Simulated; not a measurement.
# The cost of calculations on Al2N2H4F4

Al2N2H4F4 has 12 atoms, and is taken here as neutral and with spin multiplicity 1. A run at the CCSD(T)/def2-SVP level (140 basis functions) needed 66 s, on 2 threads of an Arm Neoverse V2. Every run below took under five minutes.

Neighbour distances: Al–Al 2.79 Å, Al–F 1.66 to 1.85 Å, Al–N 1.76 to 1.95 Å, N–H 1.01 to 1.02 Å. Single points, run with an electronic-structure code. Hardware for each run: 2 threads of an Arm Neoverse V2.
- MP2 (def2-TZVPP, 326 functions; 16 frozen orbitals): 17 s; energy −995.15319 hartree, correlation energy −1.59015 hartree
- CCSD(T) (def2-SVP, 140 functions; 16 frozen orbitals): 66 s; energy −994.01051 hartree, correlation energy −1.26494 hartree

No cost ratio is given, since the runs differ in settings.

Another geometry was used too. Neighbour distances: Al–Al 2.69 Å, Al–F 1.64 to 1.84 Å, Al–N 1.76 to 1.99 Å, N–H 1.01 to 1.02 Å. Single point, run with an electronic-structure code. Settings: def2-SVP (140 functions); no search from other starts. r²SCAN-D4 took 4.2 s on 2 threads of an Arm Neoverse V2. Result: energy −995.78598 hartree, HOMO–LUMO gap 5.80 eV.

The CCSD(T)/def2-SVP run was launched with `dft run input.yaml --threads 2 --pin off --max-ram 6090MiB --events-out events.jsonl --progress --plain --runs-dir runs`.

Times are wall-clock times, each measured once on a shared host, where other jobs can slow it. The program was a development build of December 2026, and later builds may differ in speed. Unless noted, its times include a search for a lower state from other starts. The results hold for the settings shown, and need not be converged.
